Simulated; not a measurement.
The cost of calculations on Zn15Si17P32

The system is a supercell of composition Zn15Si17P32 with a charge of +1 per cell. A run at the HSE06 level (64 atoms, 1×1×1 shifted k mesh) took 53 s, on one NVIDIA GB300 GPU and 8 threads of an Arm Neoverse V2. Every run below took under a minute.

Cell: 64 atoms, edges of 10.705, 10.705 and 10.445 Å, angles of 90°, 18.70 Å³ per atom. Single points with forces, populations and analysis of states, computed with an electronic-structure code. Settings: a 1×1×1 shifted k mesh; spin-polarised; symmetry off. Each one ran with one NVIDIA GB300 GPU and 8 threads of an Arm Neoverse V2.

Method  Basis        Gap (eV)  Largest force (eV/Å)  Net moment (μB)  Wall time
r²SCAN  PAW, 500 eV  0.42      0.186                 1.00             9.5 s
HSE06   PAW, 420 eV  –         0.373                 –                53 s

No ratio is drawn from the two times, since the runs differ in settings. At one k point in this cell, the results of HSE06 may be off.

The HSE06 run was launched with:
    dft run in.yaml --threads 8 --pin off --max-ram 118750MiB --runs-dir r --events-out ev --progress --plain --backend cuda --devices 0,

Times are wall-clock times, each measured once on a host shared with other jobs, which makes it rough. Other jobs may have used the GPU too. The program was a development build of December 2026, and later builds may differ in speed. With spin, its times can include a search for a lower state. Gaps lie between the cell's highest filled and lowest empty level on the k mesh. The results hold for the settings shown, and need not be converged.
